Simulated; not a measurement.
The cost of calculations on CH6BFSi

CH6BFSi has 10 atoms, and is taken here with a charge of +1 and with spin multiplicity 2. A run at the PBE0-DH/def2-SVP level (90 basis functions) finished in 8.5 s, on 2 threads of an Arm Neoverse V1. Every run below took under a minute.

Neighbour distances include: Si–C 1.89 Å, B–F 1.33 Å, B–C 1.54 Å, Si–H 1.49 Å. Single points, computed with an electronic-structure code. Settings: unrestricted. Hardware for each run: 2 threads of an Arm Neoverse V1.

Method    Basis                      Energy (hartree)  Wall time  Notes
B3LYP-D4  6-31++G** (112 functions)  −456.22801        15 s       scalar-relativistic; also forces
PBE0-DH   def2-SVP (90 functions)    −454.98019        8.5 s      8 frozen orbitals

No cost ratio is given, since the runs differ in settings.

The PBE0-DH/def2-SVP run was launched with:
    dft run in.yaml --threads 2 --pin off --events-out ev --progress --plain --max-ram 4352MiB

Each time is the wall time of a single run on a shared host, where other jobs can slow it. The times of the program are those of a development build of December 2026. Unless noted, its times include a search for a lower state from other starts. The results hold for the settings shown, and need not be converged.
